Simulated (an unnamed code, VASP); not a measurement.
# How long does HSE06 take for SrHfN2?

The system is a crystal of composition SrHfN2. A run at the HSE06 level (8 atoms, 4×4×2 k mesh) needed 40 s in the unnamed code, on one NVIDIA H100 GPU and 2 threads of an AMD EPYC 7R13 (Zen 3).

Cell: 8 atoms, space group Pmmn, edges of 3.309, 4.801 and 7.230 Å, angles of 90°, 14.36 Å³ per atom. Single points with forces, stress and bands on a path, computed with the unnamed code. Settings: no spin polarisation.

| Method | Basis | k mesh | Gap (eV) | Pressure (GPa) | Largest force (eV/Å) | Wall time | Hardware | Notes |
| --- | --- | --- | --- | --- | --- | --- | --- | --- |
| PBE | PAW, 420 eV | 8×6×4 | 0.81 | 2.3 | 0.158 | 18 s | 2 threads, AMD EPYC 7R13 (Zen 3) |  |
| r²SCAN | PAW, 500 eV | 8×6×4 | 1.16 | 0.0 | 0.004 | 25 s | 2 threads, AMD EPYC 7R13 (Zen 3) |  |
| HSE06 | PAW, 420 eV | 4×4×2 | 1.75 | −0.5 | 0.094 | 40 s | 1 × NVIDIA H100 + 2 threads, AMD EPYC 7R13 (Zen 3) | also fields on a grid |
| PBE0 | PAW, 420 eV | 4×4×2 | 2.42 | −0.4 | 0.091 | 74 s | 1 × NVIDIA H100 + 2 threads, AMD EPYC 7R13 (Zen 3) |  |

No ratio to PBE is drawn for r²SCAN, HSE06 or PBE0, since the runs differ in hardware or settings.

The cell is the same as above. Single points with forces and stress, run with VASP 6.6.1. Settings: no spin polarisation.

| Method | Basis | k mesh | Gap (eV) | Pressure (GPa) | Largest force (eV/Å) | Hardware |
| --- | --- | --- | --- | --- | --- | --- |
| PBE | PAW (Hf_pv, N, Sr_sv), 600 eV | 8×6×4 | 0.83 | 1.7 | 0.061 | 1 MPI rank, Intel Xeon |
| r²SCAN | PAW (Hf_pv, N, Sr_sv), 660 eV | 8×6×4 | 1.18 | −0.6 | 0.143 | 1 MPI rank, AMD EPYC (Zen 5) |
| PBE0 | PAW (Hf_pv, N, Sr_sv), 520 eV | 4×4×2 | 2.44 | −1.8 | 0.226 | 4 MPI ranks, Intel Xeon Platinum 8375C (Ice Lake) |

Starting cell: 8 atoms, space group Pmmn, edges of 3.297, 4.751 and 7.178 Å, angles of 90°, 14.06 Å³ per atom. Relaxation of cell and atoms, run with the unnamed code. Further output: fields on a grid. Settings: plane waves to 500 eV with PAW; an 8×6×4 k mesh; no spin polarisation. r²SCAN+rVV10 took 1.8 min on 4 threads of an Arm Neoverse V1. Result: relaxed volume 14.22 Å³/atom, gap 1.11 eV.

The r²SCAN+rVV10 run was launched with `dft run input.yaml --threads 4 --pin off --max-ram 4608MiB --backend cpu --events-out ev --progress --plain --runs-dir out`.

Times are wall-clock times, each measured once on a host shared with other jobs, which makes it rough. Other jobs may have used the GPU too. The unnamed code was a development build of December 2026, and later builds may differ in speed. Gaps are read on the k mesh, which can miss the band edges. Results belong to these settings; their convergence is not shown here.
